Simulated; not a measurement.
# How long does CCSD(T) take for CH5BO2?

CH5BO2 (SMILES OBCO) has 9 atoms, and is taken here as neutral and with spin multiplicity 1. A run at the CCSD(T)/def2-TZVPP level (194 basis functions) took 48 s, on 2 threads of an Arm Neoverse V2. Every run below took under a minute.

Neighbour distances include: C–O 1.41 Å, B–O 1.36 Å, B–C 1.56 Å, O–H 0.96 Å. Single points, run with an electronic-structure code. Each one ran with 2 threads of an Arm Neoverse V2.

| Method | Basis | Energy (hartree) | Correlation energy (hartree) | HOMO–LUMO gap (eV) | Dipole (D) | Wall time | Notes |
| --- | --- | --- | --- | --- | --- | --- | --- |
| BLYP-D4 | def2-TZVPP (194 functions) | −216.49090 | – | 4.90 | – | 1.4 s |  |
| revPBE-D4 | def2-TZVPP (194 functions) | −216.48593 | – | 4.94 | – | 1.6 s |  |
| B97M-V | def2-TZVPP (194 functions) | −216.50442 | – | 5.75 | – | 7.0 s |  |
| r²SCAN-D4 | def2-TZVPP (194 functions) | −216.42429 | – | 5.63 | 2.92 | 3.6 s | also forces |
| HSE06-D4 | def2-TZVPP (194 functions) | −216.28719 | – | 6.77 | – | 2.0 s |  |
| PBE0-D4 | def2-TZVPP (194 functions) | −216.29853 | – | 7.56 | – | 1.9 s |  |
| r²SCANh-D4 | def2-TZVPP (194 functions) | −216.41335 | – | 6.61 | – | 3.5 s |  |
| B2PLYP | def2-TZVPP (194 functions) | −216.38104 | – | – | – | 3.5 s | 4 frozen orbitals |
| MP2 | def2-QZVPP (378 functions) | −216.14393 | −0.81220 | – | – | 13 s | 4 frozen orbitals |
| RPA@PBE | def2-TZVPP (194 functions) | −216.48474 | −1.20588 | – | – | 3.9 s | 4 frozen orbitals |
| CCSD(T) | def2-TZVPP (194 functions) | −216.12972 | −0.80854 | – | – | 48 s | 4 frozen orbitals |

With matching settings and hardware, B2PLYP/def2-TZVPP took about 2.4 times as long as BLYP-D4/def2-TZVPP, RPA@PBE/def2-TZVPP about 2.7 times and CCSD(T)/def2-TZVPP about 33 times. No ratio to BLYP-D4/def2-TZVPP is drawn for r²SCAN-D4/def2-TZVPP or MP2/def2-QZVPP, since the runs differ in settings.

The CCSD(T)/def2-TZVPP run was launched with `dft run in.yaml --threads 2 --pin off --events-out ev --progress --plain --max-ram 4352MiB`.

Each time is the wall time of a single run on a shared host, where other jobs can slow it. The program was a development build of December 2026, and later builds may differ in speed. Unless noted, its times include a search for a lower state from other starts. The results hold for the settings shown, and need not be converged.
